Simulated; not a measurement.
# What HF and r²SCAN cost for AlBGeH3

AlBGeH3 has 6 atoms, and is taken here as neutral and with spin multiplicity 2. A run at the r²SCAN-D4/def2-SVP level (79 basis functions) took 6.6 s, on 1 thread of an Arm Neoverse V1. Every run below took under ten seconds.

Neighbour distances include: Al–Ge 2.53 Å, B–Ge 1.92 Å, Al–B 2.18 Å, Al–H 1.57 Å. Single points, run with an electronic-structure code. Settings: unrestricted. Each one ran with 1 thread of an Arm Neoverse V1.

| Method | Basis | Energy (hartree) | Wall time | Notes |
| --- | --- | --- | --- | --- |
| r²SCAN-D4 | def2-SVP (79 functions) | −2345.57655 | 6.6 s | no search from other starts |
| HF | STO-3G (35 functions) | −2316.74727 | 1.1 s |  |

No ratio is drawn from the two times, since the runs differ in settings.

The r²SCAN-D4/def2-SVP run was launched with `dft run input.yaml --threads 1 --pin off --max-ram 2610MiB --events-out events.jsonl --progress --plain --runs-dir runs`.

Each time is the wall time of a single run on a shared host, where other jobs can slow it. The times of the program are those of a development build of December 2026. Unless noted, its times include a search for a lower state from other starts. Results belong to these settings; their convergence is not shown here.
